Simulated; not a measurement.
# The cost of calculations on LaAl6

LaAl6 has 7 atoms, and is taken here with a charge of +1 and with spin multiplicity 3, which need not be its ground state. A run at the HSE06-D4/def2-TZVP level (262 basis functions) finished in 35 s, on 4 threads of an Arm Neoverse V1, building on an earlier run. Every run below took under five minutes.

Neighbour distances: La–Al 2.98 to 3.20 Å, Al–Al 2.47 to 2.97 Å. Single points, run with an electronic-structure code. Settings: def2-TZVP (262 functions); unrestricted; no search from other starts; core potential; started from an earlier run. Each run used 4 threads of an Arm Neoverse V1.

| Method | Energy (hartree) | Wall time |
| --- | --- | --- |
| LDA | −1479.71804 | 8.0 s |
| PBE-D4 | −1485.26592 | 16 s |
| r²SCAN-D4 | −1485.87851 | 88 s |
| HSE06-D4 | −1485.31882 | 35 s |
| PBE0-D4 | −1485.35264 | 35 s |

No ratio to PBE-D4 is drawn for r²SCAN-D4, HSE06-D4 or PBE0-D4, because of a start from an earlier run.

The HSE06-D4 run was launched with `dft run in.yaml --threads 4 --pin off --events-out ev --progress --plain --max-ram 4787MiB`.

Each time is the wall time of a single run on a host shared with other jobs, which makes it rough. The program was a development build of December 2026, and later builds may differ in speed. Results belong to these settings; their convergence is not shown here.
